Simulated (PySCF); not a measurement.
# How long does PBE0 take for C5H9NO2?

C5H9NO2 (SMILES C=CNC(=O)COC) has 17 atoms, and is taken here as neutral and with spin multiplicity 1. A TDDFT calculation at the PBE0/def2-SVPD level (238 basis functions) needed 50 s in PySCF, on 1 thread of an Arm Neoverse V2. Every run below took under a minute.

Neighbour distances include: C–O 1.21 to 1.41 Å, C–N 1.36 to 1.39 Å, C–C 1.32 to 1.53 Å, N–H 1.01 Å. TDDFT calculations with polarisability, computed with PySCF 2.14.0 (with in-house routines). Settings: density fitting. Each one ran with 1 thread of an Arm Neoverse V2.
- CAM-B3LYP (STO-3G, 49 functions; 3 singlets and 5 triplets): 5.8 s; lowest singlet excitation 4.86 eV, HOMO–LUMO gap 9.48 eV
- PBE0 (def2-SVPD, 238 functions; 6 singlets and 2 triplets; also fields on a grid): 50 s; lowest singlet excitation 5.19 eV, HOMO–LUMO gap 6.35 eV

No ratio is drawn from the two times, since the runs differ in settings.

Times are wall-clock times, each measured once on a host shared with other jobs, which makes it rough. Results belong to these settings; their convergence is not shown here.
